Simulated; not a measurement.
# Timings for Si48C47: PBE, HSE06 and more

The system is a supercell of composition Si48C47 with a charge of +1 per cell. A run at the HSE06 level (95 atoms, 1×1×1 shifted k mesh) needed 58 s, on one NVIDIA H100 GPU and 4 threads of an AMD EPYC 7R13 (Zen 3). Every run below took under five minutes.

Cell: 95 atoms, edges of 9.234, 10.663 and 10.076 Å, angles of 90°, 10.44 Å³ per atom. Single points with forces, populations and analysis of states, computed with an electronic-structure code. Settings: a 1×1×1 shifted k mesh; spin-polarised; symmetry off.
- LDA (plane waves to 420 eV with PAW): 14 s on one NVIDIA H100 GPU and 5 threads of an AMD EPYC 7R13 (Zen 3); gap 0.31 eV, largest force 0.189 eV/Å, net moment 1.00 μB
- PBE (plane waves to 420 eV with PAW): 20 s on one NVIDIA H100 GPU and 5 threads of an AMD EPYC 7R13 (Zen 3); gap 0.49 eV, largest force 0.068 eV/Å, net moment 1.00 μB
- r²SCAN (plane waves to 500 eV with PAW): 16 s on one NVIDIA H100 GPU and 4 threads of an AMD EPYC 7R13 (Zen 3); gap 0.82 eV, largest force 0.158 eV/Å, net moment 1.00 μB
- HSE06 (plane waves to 420 eV with PAW): 58 s on one NVIDIA H100 GPU and 4 threads of an AMD EPYC 7R13 (Zen 3); largest force 0.204 eV/Å
- PBE0 (plane waves to 420 eV with PAW): 91 s on one NVIDIA H100 GPU and 5 threads of an AMD EPYC 7R13 (Zen 3); largest force 0.214 eV/Å

No ratio to PBE is drawn for r²SCAN, HSE06 or PBE0, because of different hardware or settings or searches for a lower state. At one k point in this cell, the results of HSE06 and PBE0 may be off. A busy host probably lengthened the run of PBE.

The HSE06 run was launched with `dft run in.yaml --threads 4 --pin off --max-ram 61750MiB --runs-dir r --events-out ev --progress --plain --backend cuda --devices 0, --max-vram 37GiB`.

Times are wall-clock times, each measured once on a host shared with other jobs, which makes it rough. Other jobs may have used the GPU too. The program was a development build of December 2026, and later builds may differ in speed. With spin, its times can include a search for a lower state. Gaps lie between the cell's highest filled and lowest empty level on the k mesh. The results hold for the settings shown, and need not be converged.
